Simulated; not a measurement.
# What PBE and CCSD(T) cost for CH3InO

CH3InO has 6 atoms, and is taken here with a charge of +1 and with spin multiplicity 2. A run at the CCSD(T)/def2-TZVPP level (154 basis functions) took 63 s, on 4 threads of an AMD EPYC 7B13 (Zen 3), building on an earlier run. Every run below took under five minutes.

Neighbour distances: In–C 2.52 Å, C–O 1.13 Å, In–H 1.74 Å. Single points, computed with an electronic-structure code. Settings: unrestricted; no search from other starts; core potential; started from an earlier run. Each run used 4 threads of an AMD EPYC 7B13 (Zen 3).

| Method | Basis | Energy (hartree) | Correlation energy (hartree) | Wall time | Notes |
| --- | --- | --- | --- | --- | --- |
| PBE-D4 | def2-TZVP (130 functions) | −304.76459 | – | 1.6 s |  |
| r²SCAN-D4 | def2-TZVP (130 functions) | −304.89982 | – | 4.3 s |  |
| PBE0-D4 | def2-TZVP (130 functions) | −304.75587 | – | 3.2 s |  |
| CCSD(T) | def2-TZVPP (154 functions) | −304.03068 | −0.68558 | 63 s | 6 frozen orbitals |

No ratio to PBE-D4/def2-TZVP is drawn for r²SCAN-D4/def2-TZVP, PBE0-D4/def2-TZVP or CCSD(T)/def2-TZVPP, because of different settings or a start from an earlier run.

The CCSD(T)/def2-TZVPP run was launched with `dft run in.yaml --threads 4 --pin off --events-out ev --progress --plain --max-ram 3916MiB`.

Times are wall-clock times, each measured once on a host shared with other jobs, which makes it rough. The times of the program are those of a development build of December 2026. The results hold for the settings shown, and need not be converged.
